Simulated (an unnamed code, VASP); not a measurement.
# How long does r²SCAN take for SrPb2?

The system is a crystal of composition SrPb2. A relaxation of cell and atoms at the r²SCAN level (3 atoms, 12×12×12 k mesh) finished in 2.8 min in the unnamed code, on 1 thread of an Arm Neoverse V2.

Starting cell: 3 atoms, space group I4/mmm, edges of 5.813 Å, angles of 131.9°, 131.9° and 70.3°, 35.50 Å³ per atom. Relaxation of cell and atoms, run with the unnamed code. Settings: plane waves to 500 eV with PAW; a 12×12×12 k mesh; no spin polarisation. r²SCAN took 2.8 min on 1 thread of an Arm Neoverse V2. Result: relaxed volume 35.30 Å³/atom, no gap.

Another cell: 3 atoms, space group I4/mmm, edges of 6.574 Å, angles of 142.6°, 142.6° and 53.9°, 34.65 Å³ per atom. Single point with forces, stress and fields on a grid, computed with VASP 6.6.1. Settings: plane waves to 520 eV with PAW (Pb_d, Sr_sv); a 16×16×16 k mesh; no spin polarisation; PBE. Result: no gap, pressure 0.0 GPa.

The r²SCAN run was launched with `dft run input.yaml --threads 1 --pin off --max-ram 2560MiB --backend cpu --events-out ev --progress --plain --runs-dir out`.

Times are wall-clock times, each measured once on a shared host, where other jobs can slow it. The unnamed code was a development build of December 2026, and later builds may differ in speed. The results hold for the settings shown, and need not be converged.
